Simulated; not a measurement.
Al9 at 6 levels of theory: results, times and hardware

Al9 has 9 atoms, and is taken here with a charge of +1 and with spin multiplicity 1. A run at the CCSD(T)/def2-SVP level (162 basis functions) finished in 23 s, on 4 threads of an Arm Neoverse V2, building on an earlier run. Every run below took under a minute.

Neighbour distances: Al–Al 2.57 to 2.87 Å. Single points, computed with an electronic-structure code. Settings: no search from other starts; started from an earlier run. Each run used 4 threads of an Arm Neoverse V2.

Method     Basis                      Energy (hartree)  Correlation energy (hartree)  HOMO–LUMO gap (eV)  Wall time  Notes
PBE-D4     def2-TZVP (333 functions)  −2180.57615       –                             0.88                12 s       also forces
r²SCAN-D4  def2-TZVP (333 functions)  −2181.49113       –                             1.02                21 s
BHLYP-D4   def2-TZVP (333 functions)  −2181.68923       –                             3.10                28 s
PBE0-D4    def2-TZVP (333 functions)  −2180.73080       –                             2.00                22 s
B2PLYP     def2-TZVP (333 functions)  −2180.66002       –                             –                   28 s       45 frozen orbitals
CCSD(T)    def2-SVP (162 functions)   −2176.91065       −0.68625                      –                   23 s       45 frozen orbitals

No ratio to PBE-D4/def2-TZVP is drawn for the higher levels, since the runs differ in settings. The T1 diagnostic reaches 0.048, so coupled cluster is less dependable here than usual.

The CCSD(T)/def2-SVP run was launched with:
    dft run in.yaml --threads 4 --pin off --events-out ev --progress --plain --max-ram 4787MiB

Each time is the wall time of a single run on a host shared with other jobs, which makes it rough. The program was a development build of December 2026, and later builds may differ in speed. Results belong to these settings; their convergence is not shown here.
